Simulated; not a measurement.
# Timings for Si12SbO22: r²SCAN and HSE06

The system is a supercell of composition Si12SbO22 with a charge of +1 per cell. A run at the HSE06 level (35 atoms, 1×1×1 shifted k mesh) finished in 23 s, on one NVIDIA H100 GPU and 4 threads of an AMD EPYC 7R13 (Zen 3). Every run below took under a minute.

Cell: 35 atoms, edges of 9.902, 9.902 and 5.443 Å, angles of 90°, 90° and 120°, 13.20 Å³ per atom. Single points with forces, populations and analysis of states, computed with an electronic-structure code. Settings: a 1×1×1 shifted k mesh; no spin polarisation; symmetry off.
- r²SCAN (plane waves to 500 eV with PAW): 19 s on 4 threads of an AMD EPYC 7R13 (Zen 3); gap 1.71 eV, largest force 0.275 eV/Å
- HSE06 (plane waves to 420 eV with PAW): 23 s on one NVIDIA H100 GPU and 4 threads of an AMD EPYC 7R13 (Zen 3); gap 2.47 eV, largest force 0.404 eV/Å

No cost ratio is given, since the runs differ in hardware and settings.

The HSE06 run was launched with `dft run in.yaml --threads 4 --pin off --max-ram 61750MiB --runs-dir r --events-out ev --progress --plain --backend cuda --devices 0, --max-vram 37GiB`.

Each time is the wall time of a single run on a shared host, where other jobs can slow it. Other jobs may have used the GPU too. The times of the program are those of a development build of December 2026. Gaps lie between the cell's highest filled and lowest empty level on the k mesh. The 1×1×1 mesh is coarse, and a denser one would cost more. The results hold for the settings shown, and need not be converged.
